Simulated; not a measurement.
# The cost of calculations on SiNH

SiNH has 3 atoms, and is taken here with a charge of +1 and with spin multiplicity 2. A run at the CCSD(T)/def2-QZVPP level (157 basis functions) needed 46 s, on 4 threads of an Arm Neoverse V2. Every run below took under five minutes.

Neighbour distances: Si–N 1.56 Å, Si–H 1.49 Å. Single points, run with an electronic-structure code.

| Method | Basis | Energy (hartree) | Correlation energy (hartree) | Wall time | Hardware | Notes |
| --- | --- | --- | --- | --- | --- | --- |
| LDA | cc-pVDZ (37 functions) | −342.71613 | – | 2.1 s | 1 thread, AMD EPYC 7R13 (Zen 3) | unrestricted |
| PBE | cc-pVDZ (37 functions) | −344.13077 | – | 2.2 s | 1 thread, AMD EPYC 7R13 (Zen 3) | unrestricted |
| r²SCAN | cc-pVDZ (37 functions) | −344.28175 | – | 4.5 s | 1 thread, AMD EPYC 7R13 (Zen 3) | unrestricted |
| HF | cc-pVDZ (37 functions) | −343.50201 | – | 0.67 s | 1 thread, AMD EPYC 7R13 (Zen 3) | unrestricted |
| B3LYP | cc-pVDZ (37 functions) | −344.35877 | – | 2.6 s | 1 thread, AMD EPYC 7R13 (Zen 3) | unrestricted |
| PBE0 | cc-pVDZ (37 functions) | −344.14999 | – | 2.2 s | 1 thread, AMD EPYC 7R13 (Zen 3) | unrestricted |
| ωB97M-V | cc-pVDZ (37 functions) | −344.30419 | – | 7.5 s | 1 thread, AMD EPYC 7R13 (Zen 3) | unrestricted |
| B2PLYP | cc-pVDZ (37 functions) | −344.16884 | – | 3.6 s | 1 thread, AMD EPYC 7R13 (Zen 3) | 6 frozen orbitals; unrestricted |
| RPA@PBE | cc-pVDZ (37 functions) | −343.85341 | −0.38071 | 7.0 s | 1 thread, AMD EPYC 7R13 (Zen 3) | 6 frozen orbitals; unrestricted |
| FIC-NEVPT4(SD)(7,7) | 6-31G (24 functions) | −343.57192 | – | 1.1 s | 1 thread, Arm Neoverse V2 | frozen core; restricted open-shell; no search from other starts |
| CCSD(T) | cc-pVDZ (37 functions) | −343.74184 | −0.23984 | 6.0 s | 1 thread, AMD EPYC 7R13 (Zen 3) | 6 frozen orbitals; unrestricted |
| CCSD(T) | def2-QZVPP (157 functions) | −343.84557 | −0.30233 | 46 s | 4 threads, Arm Neoverse V2 | 6 frozen orbitals; unrestricted |
| CCSDT(Q) | cc-pVDZ (37 functions) | −343.74575 | −0.24374 | 13 s | 1 thread, AMD EPYC 7R13 (Zen 3) | 6 frozen orbitals; unrestricted |
| CCSDTQ | cc-pVDZ (37 functions) | −343.74532 | −0.24331 | 1.8 min | 1 × NVIDIA H100 + 2 threads, AMD EPYC 7R13 (Zen 3) | 6 frozen orbitals; unrestricted |
| full CI | 6-31G (24 functions) | −343.57743 | – | 81 s | 1 thread, Arm Neoverse V2 | 6 frozen orbitals; restricted open-shell |

No ratio to PBE/cc-pVDZ is drawn for the higher levels, because of different hardware or settings or searches for a lower state. ⟨S²⟩ of the unrestricted determinant reaches 1.07, against 0.75 for a pure spin state. CCSDTQ/cc-pVDZ lies 3.48 millihartree below CCSD(T)/cc-pVDZ. The T1 diagnostic reaches 0.081, so coupled cluster is less dependable here than usual. A busy host probably lengthened the runs of LDA/cc-pVDZ, B2PLYP/cc-pVDZ and RPA@PBE/cc-pVDZ.

The CCSD(T)/def2-QZVPP run was launched with `dft run in.yaml --threads 4 --pin off --events-out ev --progress --plain --max-ram 9574MiB`.

Times are wall-clock times, each measured once on a host shared with other jobs, which makes it rough. Other jobs may have used the GPU too. The program was a development build of December 2026, and later builds may differ in speed. Unless noted, its times include a search for a lower state from other starts. The results hold for the settings shown, and need not be converged.
